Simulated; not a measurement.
The cost of calculations on Ag7Sn

Ag7Sn has 8 atoms, and is taken here with a charge of −1 and with spin multiplicity 1. A run at the RPA@PBE/def2-TZVPD level (336 basis functions) took 72 s, on 4 threads of an Arm Neoverse V2, building on an earlier run. Every run below took under five minutes.

Neighbour distances: Ag–Sn 2.74 to 2.85 Å, Ag–Ag 2.64 to 3.05 Å. Single points, run with an electronic-structure code. Settings: def2-TZVPD (336 functions); no search from other starts; core potential; started from an earlier run. Each one ran with 4 threads of an Arm Neoverse V2.

Method      Energy (hartree)  Correlation energy (hartree)  HOMO–LUMO gap (eV)  Wall time  Notes
PBE-D4      −1243.73322       –                             0.91                18 s       also forces
r²SCAN-D4   −1244.04749       –                             1.05                35 s
HF          −1236.30454       –                             4.64                30 s
PBE0-D4     −1243.56463       –                             1.92                41 s
r²SCAN0-D4  −1243.70242       –                             2.02                55 s
B2PLYP      −1242.35386       –                             –                   66 s       4 frozen orbitals
RPA@PBE     −1241.11711       −5.00447                      –                   72 s       4 frozen orbitals

No ratio to PBE-D4 is drawn for the higher levels, since the runs differ in settings.

The RPA@PBE run was launched with:
    dft run in.yaml --threads 4 --pin off --events-out ev --progress --plain --max-ram 4787MiB

Each time is the wall time of a single run on a host shared with other jobs, which makes it rough. The times of the program are those of a development build of December 2026. Results belong to these settings; their convergence is not shown here.
